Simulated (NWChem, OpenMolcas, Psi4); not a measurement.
# BSiH5O: results and run times by method

BSiH5O (SMILES [BH2-]O[SiH3]) has 8 atoms, and is taken here with a charge of −1 and with spin multiplicity 2. A run at the CCSD(T)/6-31+G* level (68 basis functions) took 33 s in OpenMolcas, on 1 thread of an Arm Neoverse N1.

Neighbour distances: Si–O 1.59 Å, B–O 1.35 Å, Si–H 1.49 to 1.59 Å, B–H 1.21 Å. Single points, run with OpenMolcas 26.06. Each run used 1 thread of an Arm Neoverse N1.

| Method | Basis | Energy (hartree) | Wall time | Notes |
| --- | --- | --- | --- | --- |
| BLYP | 6-31+G* (68 functions) | −392.52783 | 92 s | unrestricted; also forces |
| HF | def2-SVP (71 functions) | −391.19250 | 8.7 s | unrestricted; also forces |
| B3LYP | 6-31G* (59 functions) | −392.56600 | 65 s | unrestricted; Cartesian functions; also forces |
| PBE0 | def2-SVP (71 functions) | −392.15092 | 67 s | unrestricted; also forces |
| CCSD(T) | 6-31+G* (68 functions) | −391.75559 | 33 s | 7 frozen orbitals; restricted open-shell |

On like hardware and at like settings, PBE0/def2-SVP took about 7.6 times as long as HF/def2-SVP. No ratio to HF/def2-SVP is drawn for B3LYP/6-31G* or CCSD(T)/6-31+G*, since the runs differ in settings. The highest filled level lies above zero in at least one run, where the extra charge is then held only by the finite basis.

The geometry is the same as above. Single points, computed with Psi4 1.11. Settings: 6-311+G** (104 functions); unrestricted.

| Method | Energy (hartree) | Correlation energy (hartree) | Hardware | Notes |
| --- | --- | --- | --- | --- |
| HF | −391.42114 | – | 1 thread, Intel Xeon 6975P-C (Granite Rapids) |  |
| PBE0 | −392.37126 | – | 1 thread, AMD EPYC 9R45 (Zen 5) |  |
| MP2 | −391.82501 | −0.40387 | 1 thread, Intel Xeon 6975P-C (Granite Rapids) | 7 frozen orbitals |

No ratio to HF is drawn for PBE0 or MP2, since the runs differ in hardware or settings. The highest filled level lies above zero in at least one run, where the extra charge is then held only by the finite basis.

The geometry is the same as above. Single points, run with NWChem 7.3.0. Settings: unrestricted. Each one ran with 1 thread of an Intel Xeon Platinum 8488C (Sapphire Rapids).

| Method | Basis | Energy (hartree) | Notes |
| --- | --- | --- | --- |
| B3LYP | 6-31G* (59 functions) | −392.56600 | Cartesian functions; also forces |
| B2PLYP | pcseg-1 (71 functions) | −392.28831 | 7 frozen orbitals |

The highest filled level lies above zero in at least one run, where the extra charge is then held only by the finite basis.

The CCSD(T)/6-31+G* run was launched with `pymolcas calc.input > calc.log`.

Times are wall-clock times, each measured once on a shared host, where other jobs can slow it. Results belong to these settings; their convergence is not shown here.
